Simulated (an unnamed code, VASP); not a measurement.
# Timings for CuI: PBE, G₀W₀@PBE and more

The system is a crystal of composition CuI. A run at the G₀W₀@PBE level (4 atoms, 6×6×2 k mesh) took 35 min in VASP, with 1 MPI rank on an AMD EPYC (Zen 5).

Cell: 4 atoms, space group P6_3/mmc, edges of 4.147, 4.147 and 6.336 Å, angles of 90°, 90° and 120°, 23.60 Å³ per atom. Single points, computed with VASP 6.6.1. Settings: no spin polarisation.

| Method | Basis | k mesh | Gap (eV) | Pressure (GPa) | Wall time | Hardware | Notes |
| --- | --- | --- | --- | --- | --- | --- | --- |
| PBE | PAW (Cu, I), 520 eV | 6×6×4 | 0.49 | 0.6 | 58 s | 1 MPI rank, AMD EPYC 7R43 (Zen 3) | also forces, stress and fields on a grid |
| r²SCAN | PAW (Cu, I), 520 eV | 6×6×4 | 0.83 | 0.1 | 3.8 min | 1 MPI rank, AMD EPYC 7R43 (Zen 3) | also forces, stress and fields on a grid |
| G₀W₀@PBE | PAW (Cu_GW, I_GW), 500 eV | 6×6×2 | 1.37 | – | 35 min | 1 MPI rank, AMD EPYC (Zen 5) | 265 bands; screening to 60 eV; PRECFOCK = Fast |

No ratio to PBE is drawn for r²SCAN or G₀W₀@PBE, because of different hardware or settings or possibly different loads on the hosts. The gap is 0.34 eV wider with r²SCAN than with PBE. The 1.37 eV of G₀W₀@PBE is a quasiparticle gap; its starting point has 0.48 eV. The time of r²SCAN includes a first step with PBE, which took 44 s. Of the 35 min for G₀W₀@PBE, the GW step itself took 29 min. A busy host probably lengthened the runs of PBE and r²SCAN.

The cell is the same as above. Single points with forces and stress, run with the unnamed code. Settings: no spin polarisation.

| Method | Basis | k mesh | Gap (eV) | Pressure (GPa) | Notes |
| --- | --- | --- | --- | --- | --- |
| PBE | PAW, 420 eV | 12×12×4 | 0.48 | 0.6 | also bands on a path |
| r²SCAN | PAW, 500 eV | 6×6×4 | 0.84 | 0.0 |  |
| PBE0 | PAW, 420 eV | 6×6×4 | 2.58 | 1.0 | also bands on a path |

No ratio to PBE is drawn for r²SCAN or PBE0, since the runs differ in hardware or settings.

Starting cell: 4 atoms, space group P6_3/mmc, edges of 4.211, 4.211 and 6.230 Å, angles of 90°, 90° and 120°, 23.92 Å³ per atom. Relaxations of cell and atoms, computed with VASP 6.6.1. Settings: plane waves to 600 eV with PAW (Cu, I); a 6×6×4 k mesh; no spin polarisation.

| Method | Relaxed volume (Å³/atom) | Gap (eV) | Wall time | Hardware |
| --- | --- | --- | --- | --- |
| LDA | 21.46 | 0.38 | 87 s | 1 MPI rank, Intel Xeon 6975P-C (Granite Rapids) |
| r²SCAN | 23.60 | 0.84 | 8.4 min | 1 MPI rank, Intel Xeon Platinum 8488C (Sapphire Rapids) |

No cost ratio is given, since the runs differ in hardware. The cell relaxes to 23.60 Å³ per atom with r²SCAN, against 21.46 with LDA. The time of r²SCAN includes a first step with PBE, which took 32 s.

Each step of the G₀W₀@PBE run was launched with `mpirun -np 1 vasp_std > vasp.out`.

Times are wall-clock times, each measured once on a host shared with other jobs, which makes it rough. Gaps are read on the k mesh, which can miss the band edges. Results belong to these settings; their convergence is not shown here.
